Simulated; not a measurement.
# Timings for La2H5: PBE and r²SCAN

The system is a crystal of composition La2H5. A run at the r²SCAN level (14 atoms, 8×8×8 k mesh) needed 2.5 min, on 1 thread of an Arm Neoverse V1. Every run below took under five minutes.

Cell: 14 atoms, space group I4_1md, edges of 6.908 Å, angles of 132.4°, 132.4° and 69.6°, 12.59 Å³ per atom. Single points with forces, stress, populations and field gradients, run with an electronic-structure code. Settings: an 8×8×8 k mesh; no spin polarisation. Each run used 1 thread of an Arm Neoverse V1.

| Method | Basis | Gap (eV) | Pressure (GPa) | Largest force (eV/Å) | Wall time |
| --- | --- | --- | --- | --- | --- |
| PBE | PAW, 420 eV | none | 0.2 | 0.065 | 65 s |
| r²SCAN | PAW, 500 eV | none | 0.3 | 0.072 | 2.5 min |

No cost ratio is given, since the runs differ in settings.

The r²SCAN run was launched with `dft run input.yaml --threads 1 --pin off --max-ram 2560MiB --backend cpu --events-out ev --progress --plain --runs-dir out`.

Times are wall-clock times, each measured once on a host shared with other jobs, which makes it rough. The program was a development build of December 2026, and later builds may differ in speed. The results hold for the settings shown, and need not be converged.
